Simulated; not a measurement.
# Zn5O2Cl6 at 2 levels of theory: results, times and hardware

Zn5O2Cl6 has 13 atoms, and is taken here with a charge of +1 and with spin multiplicity 2. A run at the PBE0-D4/def2-SVP level (291 basis functions) finished in 2.2 min, on 6 threads of an Intel Xeon at 2.5 GHz.

Neighbour distances: Zn–Zn 2.91 to 2.92 Å, Zn–Cl 2.12 to 2.47 Å, Zn–O 1.84 to 1.90 Å. Single points, computed with an electronic-structure code. Settings: def2-SVP (291 functions); unrestricted; no search from other starts. Each run used 6 threads of an Intel Xeon at 2.5 GHz.
- PBE-D4 (started from an earlier run): 62 s; energy −11803.93313 hartree
- PBE0-D4: 2.2 min; energy −11804.27898 hartree

No cost ratio is given, since the runs differ in settings.

The PBE0-D4 run was launched with `dft run in.yaml --threads 6 --pin off --events-out ev --progress --plain --max-ram 7833MiB`.

Times are wall-clock times, each measured once on a shared host, where other jobs can slow it. The times of the program are those of a development build of December 2026. Results belong to these settings; their convergence is not shown here.
